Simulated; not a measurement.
# Timings for C2H8O4SiZn: PBE, CCSD(T) and more

C2H8O4SiZn has 16 atoms, and is taken here as neutral and with spin multiplicity 1. A run at the CCSD(T)/def2-TZVPP level took 17 s, on one NVIDIA H100 GPU and 4 threads of an AMD EPYC 7R13 (Zen 3). Every run below took under a minute.

Neighbour distances include: Zn–Si 2.76 Å, Zn–O 1.85 Å, Zn–C 1.94 Å, Si–O 1.61 to 1.69 Å. Single points, computed with an electronic-structure code. Settings: def2-TZVPP.

| Method | Energy (hartree) | Dipole (D) | Wall time | Hardware | Notes |
| --- | --- | --- | --- | --- | --- |
| LDA | −2444.30154 | 0.99 | 1.6 s | 8 threads, Intel Xeon 6975P-C (Granite Rapids) | also forces |
| PBE-D4 | −2450.40423 | 0.90 | 2.1 s | 8 threads, Intel Xeon 6975P-C (Granite Rapids) | also forces |
| B97M-V | −2450.72085 | 0.83 | 6.5 s | 8 threads, Intel Xeon 6975P-C (Granite Rapids) | also forces |
| r²SCAN-D4 | −2451.01635 | 0.90 | 3.7 s | 8 threads, Intel Xeon 6975P-C (Granite Rapids) | also forces |
| B3LYP-D4 | −2451.33605 | 0.87 | 5.3 s | 8 threads, Intel Xeon 6975P-C (Granite Rapids) | also forces |
| PBE0-D4 | −2450.46078 | 0.85 | 4.7 s | 8 threads, Intel Xeon 6975P-C (Granite Rapids) | also forces |
| ωB97M-V | −2451.00136 | 0.83 | 9.4 s | 8 threads, Intel Xeon 6975P-C (Granite Rapids) | also forces |
| PBE-QIDH | −2450.07874 | – | 6.6 s | 8 threads, Intel Xeon 6975P-C (Granite Rapids) |  |
| MP2 | −2448.94801 | – | 5.2 s | 8 threads, Intel Xeon 6975P-C (Granite Rapids) |  |
| CCSD(T) | −2448.99894 | – | 17 s | 1 × NVIDIA H100 + 4 threads, AMD EPYC 7R13 (Zen 3) |  |

On like hardware and at like settings, r²SCAN-D4 took about 1.7 times as long as PBE-D4, and ωB97M-V about 4.4 times. No ratio to PBE-D4 is drawn for PBE-QIDH, MP2 or CCSD(T), since the runs differ in hardware or settings.

The MP2 run was launched with `dft run input.yaml --threads 8 --pin off --max-ram 18432MiB --backend cpu --events-out ev --progress --plain --runs-dir out`.

Each time is the wall time of a single run on a shared host, where other jobs can slow it. Other jobs may have used the GPU too. The program was a development build of December 2026, and later builds may differ in speed. Unless noted, its times include a search for a lower state from other starts. Results belong to these settings; their convergence is not shown here.
